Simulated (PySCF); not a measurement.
Timings for C5H9N: BLYP, B3LYP and more

C5H9N (SMILES C=CN=C(C)C) has 15 atoms, and is taken here as neutral and with spin multiplicity 1. An NMR calculation at the B3LYP/pcSseg-1 level (147 basis functions) finished in 20 s in PySCF, on 1 thread of an Intel Xeon Platinum 8375C (Ice Lake). Every run below took under a minute.

Neighbour distances: C–N 1.26 to 1.37 Å, C–C 1.33 to 1.50 Å, C–H 1.07 to 1.09 Å. NMR calculations, computed with PySCF 2.14.0 (with in-house routines). Settings: density fitting. Each run used 1 thread of an Intel Xeon Platinum 8375C (Ice Lake).

Method  Basis                     Mean C shielding (ppm)  Mean H shielding (ppm)  HOMO–LUMO gap (eV)  Wall time  Notes
BLYP    def2-SVP (129 functions)  104.1                   28.92                   3.83                21 s       continuum solvent, benzene; also field gradients and a triplet excitation
KT3     STO-3G (39 functions)     162.1                   30.22                   4.17                6.6 s      continuum solvent, cyclohexane; also field gradients and a triplet excitation
B3LYP   pcSseg-1 (147 functions)  88.6                    28.78                   5.56                20 s

No ratio to BLYP/def2-SVP is drawn for B3LYP/pcSseg-1, since the runs differ in settings.

Times are wall-clock times, each measured once on a host shared with other jobs, which makes it rough. Results belong to these settings; their convergence is not shown here.
